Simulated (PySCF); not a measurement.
What KT2 and PBE0 cost for C7H16Ge

C7H16Ge (SMILES CCC1CC[CH2][GeH2][CH2]1) has 24 atoms, and is taken here as neutral and with spin multiplicity 1. An NMR calculation at the PBE0/pcSseg-1 level (240 basis functions) took 69 s in PySCF, on 1 thread of an Arm Neoverse V1. Every run below took under five minutes.

Neighbour distances: Ge–C 1.96 Å, C–C 1.52 to 1.53 Å, Ge–H 1.54 to 1.55 Å, C–H 1.10 to 1.11 Å. NMR calculations, run with PySCF 2.14.0 (with in-house routines). Settings: pcSseg-1 (240 functions); density fitting. Each one ran with 1 thread of an Arm Neoverse V1.

Method  Mean C shielding (ppm)  Mean H shielding (ppm)  HOMO–LUMO gap (eV)  Wall time  Notes
KT2     154.8                   29.66                   6.76                73 s
PBE0    158.1                   29.86                   8.85                69 s       also field gradients and fields on a grid

No cost ratio is given, since the runs differ in settings.

Times are wall-clock times, each measured once on a shared host, where other jobs can slow it. The results hold for the settings shown, and need not be converged.
